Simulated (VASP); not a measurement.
Ir: results and run times by method

The system is a crystal of composition Ir. A run at the r²SCAN level (4 atoms, 6×6×4 k mesh) finished in 2.7 min in VASP, with 1 MPI rank on an Intel Xeon.

Cell: 4 atoms, space group Cmce, edges of 5.081, 5.081 and 4.043 Å, angles of 90°, 90° and 145°, 14.97 Å³ per atom. Single points with forces and stress, run with VASP 6.6.1. Settings: a 6×6×4 k mesh; no spin polarisation.

Method  Basis                   Gap (eV)  Pressure (GPa)  Largest force (eV/Å)  Wall time  Hardware                                               Notes
PBE     PAW (Ir), 520 eV        none      188.6           21.721                36 s       1 MPI rank, Intel Xeon 6975P-C (Granite Rapids)
PBEsol  PAW (Ir_sv_GW), 560 eV  none      196.6           23.767                2.1 min    1 MPI rank, Intel Xeon Platinum 8259CL (Cascade Lake)  also fields on a grid
r²SCAN  PAW (Ir), 550 eV        none      182.9           20.900                2.7 min    1 MPI rank, Intel Xeon

No ratio to PBE is drawn for r²SCAN, since the runs differ in hardware and settings. The forces show that the atoms are well away from equilibrium. The time of r²SCAN includes a first step with PBE, which took 36 s.

Each step of the r²SCAN run was launched with:
    mpirun -np 1 vasp_std > vasp.out

Times are wall-clock times, each measured once on a shared host, where other jobs can slow it. Results belong to these settings; their convergence is not shown here.
